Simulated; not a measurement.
# Timings for Si4O4: PBE, CCSD(T) and more

Si4O4 has 8 atoms, and is taken here as neutral and with spin multiplicity 1. A run at the CCSD(T)/def2-SVP level (128 basis functions) finished in 12 s, on 4 threads of an Arm Neoverse V2, building on an earlier run.

Neighbour distances: Si–Si 2.49 Å, Si–O 1.54 to 1.71 Å. Single points, computed with an electronic-structure code. Settings: no search from other starts; started from an earlier run. Each run used 4 threads of an Arm Neoverse V2.
- BLYP-D4 (def2-TZVP, 272 functions): 3.0 s; energy −1459.26833 hartree, HOMO–LUMO gap 1.48 eV
- PBE-D4 (def2-TZVP, 272 functions; also forces): 4.5 s; energy −1458.36470 hartree, HOMO–LUMO gap 1.45 eV, dipole 4.42 D
- r²SCAN-D4 (def2-TZVP, 272 functions): 7.0 s; energy −1458.98572 hartree, HOMO–LUMO gap 1.69 eV
- CAM-B3LYP-D4 (def2-TZVP, 272 functions): 6.5 s; energy −1459.18984 hartree, HOMO–LUMO gap 5.63 eV
- PBE0-D4 (def2-TZVP, 272 functions): 7.5 s; energy −1458.43647 hartree, HOMO–LUMO gap 3.29 eV
- CCSD(T) (def2-SVP, 128 functions; 24 frozen orbitals): 12 s; energy −1455.83872 hartree, correlation energy −1.10567 hartree

No ratio to PBE-D4/def2-TZVP is drawn for the higher levels, since the runs differ in settings.

The CCSD(T)/def2-SVP run was launched with `dft run in.yaml --threads 4 --pin off --events-out ev --progress --plain --max-ram 4787MiB`.

Each time is the wall time of a single run on a shared host, where other jobs can slow it. The program was a development build of December 2026, and later builds may differ in speed. The results hold for the settings shown, and need not be converged.
